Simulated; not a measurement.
# C2H7FOSi3 at 2 levels of theory: results, times and hardware

C2H7FOSi3 (SMILES C#C[SiH2]O[SiH2][SiH2]F) has 14 atoms, and is taken here as neutral and with spin multiplicity 3, which need not be its ground state. A run at the PBE0/def2-SVPD level (214 basis functions) took 38 s, on 4 threads of an Arm Neoverse V1. Every run below took under a minute.

Neighbour distances include: Si–Si 2.36 Å, Si–F 1.64 Å, Si–O 1.65 to 1.67 Å, Si–C 1.84 Å. Single point, run with an electronic-structure code. Settings: def2-SVPD (214 functions); unrestricted. PBE0 took 38 s on 4 threads of an Arm Neoverse V1. Result: energy −1122.75681 hartree.

Another geometry was used too. Neighbour distances include: Si–Si 2.29 Å, Si–F 1.62 Å, Si–O 1.62 to 1.63 Å, Si–C 1.85 Å. Single point, run with an electronic-structure code. Settings: def2-SVP (145 functions); unrestricted; no search from other starts. r²SCAN-D4 took 4.8 s on 4 threads of an Arm Neoverse V1. Result: energy −1123.16312 hartree.

The PBE0/def2-SVPD run was launched with `dft run input.yaml --threads 4 --pin off --max-ram 7830MiB --events-out events.jsonl --progress --plain --runs-dir runs`.

Times are wall-clock times, each measured once on a shared host, where other jobs can slow it. The program was a development build of December 2026, and later builds may differ in speed. Unless noted, its times include a search for a lower state from other starts. Results belong to these settings; their convergence is not shown here.
